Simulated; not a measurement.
# CHB2: results and run times by method

CHB2 (SMILES B#C[BH+]) has 4 atoms, and is taken here with a charge of +1 and with spin multiplicity 3, which need not be its ground state. A run at the CCSD(T)/def2-TZVPP level (107 basis functions) needed 7.8 s, on 1 thread of an Arm Neoverse V1. Every run below took under ten seconds.

Neighbour distances: B–C 1.41 Å, B–H 1.17 Å. Single points, run with an electronic-structure code. Settings: unrestricted. Each one ran with 1 thread of an Arm Neoverse V1.

| Method | Basis | Energy (hartree) | Correlation energy (hartree) | Wall time | Notes |
| --- | --- | --- | --- | --- | --- |
| PBE0 | def2-TZVPD (120 functions) | −87.76962 | – | 3.6 s | also forces |
| CCSD(T) | def2-TZVPP (107 functions) | −87.66314 | −0.27296 | 7.8 s | 3 frozen orbitals |

No cost ratio is given, since the runs differ in settings.

The CCSD(T)/def2-TZVPP run was launched with `dft run input.yaml --threads 1 --pin off --max-ram 2610MiB --events-out events.jsonl --progress --plain --runs-dir runs`.

Times are wall-clock times, each measured once on a host shared with other jobs, which makes it rough. The times of the program are those of a development build of December 2026. Unless noted, its times include a search for a lower state from other starts. The results hold for the settings shown, and need not be converged.
